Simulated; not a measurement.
# Timings for C6H9NS: r²SCAN, CCSD(T) and more

C6H9NS (SMILES C#CC(N)CC(C)=S) has 17 atoms, and is taken here as neutral and with spin multiplicity 1. A run at the CCSD(T)/def2-SVP level (161 basis functions) needed 30 s, on 2 threads of an Intel Xeon 6975P-C (Granite Rapids). Every run below took under a minute.

Neighbour distances include: C–S 1.64 Å, C–N 1.47 Å, C–C 1.22 to 1.56 Å, N–H 1.03 Å. Single points, run with an electronic-structure code. Each one ran with 2 threads of an Intel Xeon 6975P-C (Granite Rapids).

| Method | Basis | Energy (hartree) | Correlation energy (hartree) | Wall time | Notes |
| --- | --- | --- | --- | --- | --- |
| MP2 | def2-TZVPP (385 functions) | −685.81376 | −1.36307 | 18 s | 12 frozen orbitals |
| CCSD(T) | def2-SVP (161 functions) | −685.21998 | −1.22548 | 30 s | 12 frozen orbitals |

No ratio is drawn from the two times, since the runs differ in settings.

Another geometry was used too. Neighbour distances include: C–S 1.63 Å, C–N 1.46 Å, C–C 1.20 to 1.55 Å, N–H 1.01 to 1.02 Å. Single point, run with an electronic-structure code. Settings: def2-SVP (161 functions); no search from other starts. r²SCAN-D4 took 2.1 s on 2 threads of an Intel Xeon 6975P-C (Granite Rapids). Result: energy −686.36678 hartree, HOMO–LUMO gap 2.50 eV.

The CCSD(T)/def2-SVP run was launched with `dft run input.yaml --threads 2 --pin off --max-ram 5220MiB --events-out events.jsonl --progress --plain --runs-dir runs`.

Each time is the wall time of a single run on a shared host, where other jobs can slow it. The times of the program are those of a development build of December 2026. Unless noted, its times include a search for a lower state from other starts. Results belong to these settings; their convergence is not shown here.
